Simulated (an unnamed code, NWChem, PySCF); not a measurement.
# GaHSeCl2 at 14 levels of theory: results, times and hardware

GaHSeCl2 (SMILES [Cl][Ga]([Cl])[SeH]) has 5 atoms, and is taken here as neutral and with spin multiplicity 1. A run at the CCSD(T)/def2-TZVPP level (194 basis functions) took 75 s in the unnamed code, on 4 threads of an Arm Neoverse V2.

Neighbour distances: Ga–Se 2.30 Å, Ga–Cl 2.12 to 2.13 Å, Se–H 1.47 Å. Single points, computed with the unnamed code. Hardware for each run: 4 threads of an Arm Neoverse V2.

| Method | Basis | Energy (hartree) | Correlation energy (hartree) | HOMO–LUMO gap (eV) | Dipole (D) | Wall time | Notes |
| --- | --- | --- | --- | --- | --- | --- | --- |
| LDA | def2-TZVPP (194 functions) | −5238.17354 | – | 4.07 | – | 0.95 s |  |
| revPBE-D4 | def2-TZVPP (194 functions) | −5247.09713 | – | 4.27 | – | 1.6 s |  |
| B97M-V | def2-TZVPP (194 functions) | −5246.54938 | – | 4.81 | – | 6.5 s |  |
| r²SCAN-D4 | def2-TZVPP (194 functions) | −5247.51790 | – | 4.75 | 1.62 | 4.5 s | also forces |
| BHLYP-D4 | def2-TZVPP (194 functions) | −5247.56898 | – | 8.15 | – | 3.1 s |  |
| HSE06-D4 | def2-TZVPP (194 functions) | −5246.75074 | – | 5.50 | – | 3.2 s |  |
| PBE0-D4 | def2-TZVPP (194 functions) | −5246.76341 | – | 6.26 | – | 3.1 s |  |
| B2PLYP | def2-TZVPP (194 functions) | −5246.59405 | – | – | – | 4.4 s | 28 frozen orbitals |
| MP2 | def2-QZVPP (348 functions) | −5244.43350 | −1.45112 | – | – | 13 s | 28 frozen orbitals |
| RPA@PBE | def2-TZVPP (194 functions) | −5244.14154 | −1.34386 | – | – | 3.3 s | 28 frozen orbitals |
| CCSD(T) | def2-TZVPP (194 functions) | −5243.79937 | −0.92912 | – | – | 75 s | 28 frozen orbitals |

At the same numerical settings on the same kind of machine, B2PLYP/def2-TZVPP took about 2.6 times as long as revPBE-D4/def2-TZVPP, RPA@PBE/def2-TZVPP about 2.0 times and CCSD(T)/def2-TZVPP about 45 times. No ratio to revPBE-D4/def2-TZVPP is drawn for r²SCAN-D4/def2-TZVPP or MP2/def2-QZVPP, since the runs differ in settings.

Neighbour distances: Ga–Se 2.30 Å, Ga–Cl 2.12 to 2.13 Å, Se–H 1.47 Å. Single points with forces, computed with PySCF 2.14.0. Each one ran with 1 thread of an Intel Xeon at 2.5 GHz (Skylake/Cascade Lake).

| Method | Basis | Energy (hartree) | HOMO–LUMO gap (eV) | Dipole (D) |
| --- | --- | --- | --- | --- |
| SVWN5 | 6-31G* (102 functions) | −5237.54736 | 3.93 | 1.87 |
| r²SCAN | cc-pVDZ (95 functions) | −5247.42825 | 4.71 | 1.77 |
| B3LYP | 6-31G* (102 functions) | −5247.05097 | 5.57 | 1.83 |

The geometry is the same as just above. Single points with forces, run with NWChem 7.3.0. Settings: 6-31G* (102 functions). Each one ran with 1 thread of an Intel Xeon Platinum 8259CL (Cascade Lake).

| Method | Energy (hartree) | HOMO–LUMO gap (eV) | Dipole (D) |
| --- | --- | --- | --- |
| SVWN5 | −5237.54735 | 3.93 | 1.87 |
| B3LYP | −5247.05097 | 5.57 | 1.83 |

The CCSD(T)/def2-TZVPP run was launched with `dft run in.yaml --threads 4 --pin off --events-out ev --progress --plain --max-ram 10444MiB`.

Each time is the wall time of a single run on a shared host, where other jobs can slow it. The unnamed code was a development build of December 2026, and later builds may differ in speed. Unless noted, its times include a search for a lower state from other starts. Results belong to these settings; their convergence is not shown here.
